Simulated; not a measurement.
B2H2O2 at 2 levels of theory: results, times and hardware

B2H2O2 has 6 atoms, and is taken here as neutral and with spin multiplicity 3, which need not be its ground state. A run at the PBE0/def2-TZVPD level (172 basis functions) took 38 s, on 2 threads of an Intel Xeon at 2.5 GHz (Skylake/Cascade Lake). Every run below took under a minute.

Neighbour distances: B–O 1.40 Å, B–B 1.80 Å, B–H 1.19 Å. Single point, run with an electronic-structure code. Settings: def2-TZVPD (172 functions); unrestricted. PBE0 took 38 s on 2 threads of an Intel Xeon at 2.5 GHz (Skylake/Cascade Lake). Result: energy −201.09462 hartree.

Another geometry was used too. Neighbour distances: B–O 1.39 Å, B–B 1.77 Å, B–H 1.16 Å. Single point, computed with an electronic-structure code. Settings: def2-SVP (66 functions); unrestricted; no search from other starts. r²SCAN-D4 took 3.0 s on 2 threads of an Intel Xeon at 2.5 GHz (Skylake/Cascade Lake). Result: energy −200.98144 hartree.

The PBE0/def2-TZVPD run was launched with:
    dft run input.yaml --threads 2 --pin off --max-ram 4350MiB --events-out events.jsonl --progress --plain --runs-dir runs

Times are wall-clock times, each measured once on a shared host, where other jobs can slow it. The times of the program are those of a development build of December 2026. Unless noted, its times include a search for a lower state from other starts. Results belong to these settings; their convergence is not shown here.
